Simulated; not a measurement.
# Si48NO96: results and run times by method

The system is a supercell of composition Si48NO96. A run at the HSE06 level (145 atoms, 1×1×1 k mesh) took 1.8 min, on one NVIDIA H100 GPU and 4 threads of an AMD EPYC 7R13 (Zen 3), building on an earlier run. Every run below took under five minutes.

Cell: 145 atoms, edges of 11.362, 14.372 and 14.189 Å, angles of 90°, 90° and 108.4°, 15.16 Å³ per atom. Single points with forces, computed with an electronic-structure code. Settings: a 1×1×1 k mesh; spin-polarised; total moment held. Each one ran with one NVIDIA H100 GPU and 4 threads of an AMD EPYC 7R13 (Zen 3).

| Method | Basis | Gap (eV) | Largest force (eV/Å) | Net moment (μB) | Wall time | Notes |
| --- | --- | --- | --- | --- | --- | --- |
| PBE | PAW (an earlier set), 420 eV | 1.72 | 0.017 | 1.00 | 3.5 s | started from an earlier run |
| r²SCAN | PAW (an earlier set), 500 eV | 2.96 | 0.283 | 1.00 | 80 s |  |
| HSE06 | PAW (an earlier set), 420 eV | 4.39 | 0.333 | 1.00 | 1.8 min | started from an earlier run; also populations, field gradients and analysis of states |

No ratio to PBE is drawn for r²SCAN or HSE06, since the runs differ in settings. From PBE to HSE06 the gap goes from 1.72 to 4.39 eV.

Times are wall-clock times, each measured once on a host shared with other jobs, which makes it rough. Other jobs may have used the GPU too. The program was a development build of December 2026, and later builds may differ in speed. With spin, its times can include a search for a lower state. Gaps lie between the cell's highest filled and lowest empty level on the k mesh. Results belong to these settings; their convergence is not shown here.
